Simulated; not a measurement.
C2H4FGeNO at 3 levels of theory: results, times and hardware

C2H4FGeNO has 10 atoms, and is taken here with a charge of +1 and with spin multiplicity 2. A run at the ωB97X/def2-SVPD level (176 basis functions) finished in 20 s, on 4 threads of an Arm Neoverse V2. Every run below took under five minutes.

Neighbour distances include: Ge–F 1.74 Å, Ge–N 1.82 Å, Ge–C 1.92 Å, C–O 1.16 Å. Single points, run with an electronic-structure code. Hardware for each run: 4 threads of an Arm Neoverse V2.

Method  Basis                        Energy (hartree)  Wall time  Notes
B97M-V  aug-cc-pVTZ (381 functions)  −2384.84869       71 s       unrestricted
ωB97X   def2-SVPD (176 functions)    −2384.59545       20 s       restricted open-shell; also forces

No ratio is drawn from the two times, since the runs differ in settings.

Another geometry was used too. Neighbour distances include: Ge–F 1.89 Å, Ge–N 1.82 Å, Ge–C 1.98 Å, C–O 1.13 Å. The geometry need not be a minimum. Single point, computed with an electronic-structure code. Settings: def2-SVP (122 functions); unrestricted. RPA@HSE06 (14 frozen orbitals) took 16 s on 4 threads of an Arm Neoverse V2. Result: energy −2382.66535 hartree, correlation energy −1.41125 hartree.

The ωB97X/def2-SVPD run was launched with:
    dft run in.yaml --threads 4 --pin off --events-out ev --progress --plain --max-ram 10444MiB

Each time is the wall time of a single run on a host shared with other jobs, which makes it rough. The times of the program are those of a development build of December 2026. Unless noted, its times include a search for a lower state from other starts. Results belong to these settings; their convergence is not shown here.
